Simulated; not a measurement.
How long does HSE06 take for Al16BO24?

The system is a supercell of composition Al16BO24 with a charge of +3 per cell. A run at the HSE06 level (41 atoms, 1×1×1 shifted k mesh) needed 30 s, on one NVIDIA H100 GPU and 2 threads of an AMD EPYC 7R13 (Zen 3), building on an earlier run. Every run below took under a minute.

Cell: 41 atoms, edges of 5.181, 10.361 and 10.361 Å, angles of 55.3°, 8.54 Å³ per atom. Single points with forces, computed with an electronic-structure code. Settings: a 1×1×1 shifted k mesh; no spin polarisation. Each one ran with one NVIDIA H100 GPU and 2 threads of an AMD EPYC 7R13 (Zen 3).

Method  Basis                         Gap (eV)  Largest force (eV/Å)  Wall time  Notes
PBE     PAW (an earlier set), 550 eV  5.68      0.026                 13 s
r²SCAN  PAW (an earlier set), 500 eV  6.48      0.392                 22 s
HSE06   PAW (an earlier set), 420 eV  7.59      0.558                 30 s       started from an earlier run; also populations and analysis of states

No ratio to PBE is drawn for r²SCAN or HSE06, since the runs differ in settings.

Times are wall-clock times, each measured once on a shared host, where other jobs can slow it. Other jobs may have used the GPU too. The times of the program are those of a development build of December 2026. Gaps lie between the cell's highest filled and lowest empty level on the k mesh. The 1×1×1 mesh is coarse, and a denser one would cost more. Results belong to these settings; their convergence is not shown here.
